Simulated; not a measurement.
# The cost of calculations on C6H12

C6H12 (SMILES C=CCCCC) has 18 atoms, and is taken here as neutral and with spin multiplicity 3, which need not be its ground state. A run at the B3LYP/6-31G* level (114 basis functions) took 33 s, on 1 thread of an Arm Neoverse V1.

Neighbour distances: C–C 1.33 to 1.53 Å, C–H 1.08 to 1.10 Å. Single points, computed with an electronic-structure code. Settings: unrestricted. Each one ran with 1 thread of an Arm Neoverse V1.

| Method | Basis | Energy (hartree) | Wall time |
| --- | --- | --- | --- |
| HF | 3-21G (78 functions) | −232.74464 | 3.6 s |
| B3LYP | 6-31G* (114 functions) | −235.67883 | 33 s |

No ratio is drawn from the two times, since the runs differ in settings.

The B3LYP/6-31G* run was launched with `dft run input.yaml --threads 1 --pin off --max-ram 3480MiB --events-out events.jsonl --progress --plain --runs-dir runs`.

Each time is the wall time of a single run on a shared host, where other jobs can slow it. The program was a development build of December 2026, and later builds may differ in speed. Unless noted, its times include a search for a lower state from other starts. The results hold for the settings shown, and need not be converged.
